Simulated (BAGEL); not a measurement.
# Timings for C2H7BF: HF, B3LYP and more

C2H7BF (SMILES CC[BH2-]F) has 11 atoms, and is taken here with a charge of −1 and with spin multiplicity 1. A run at the B3LYP/def2-SVP level (91 basis functions) took 8.1 s in BAGEL, on 1 thread of an Arm Neoverse V2. Every run below took under ten seconds.

Neighbour distances include: B–F 1.45 Å, C–C 1.52 Å, B–C 1.65 Å, C–H 1.09 to 1.10 Å. Single points, computed with BAGEL 1.2.2. Settings: def2-SVP (91 functions); density fitting with qzvpp-jkfit. Each one ran with 1 thread of an Arm Neoverse V2.
- HF: 0.94 s; energy −203.82154 hartree, HOMO–LUMO gap 14.34 eV
- B3LYP: 8.1 s; energy −205.04037 hartree, HOMO–LUMO gap 7.24 eV
- PBE0: 8.1 s; energy −204.79802 hartree, HOMO–LUMO gap 7.82 eV

No ratio to HF is drawn for B3LYP or PBE0, because of a very short run.

The B3LYP run was launched with `BAGEL_NUM_THREADS=1 BAGEL input.json > input.out`.

Times are wall-clock times, each measured once on a shared host, where other jobs can slow it. Results belong to these settings; their convergence is not shown here.
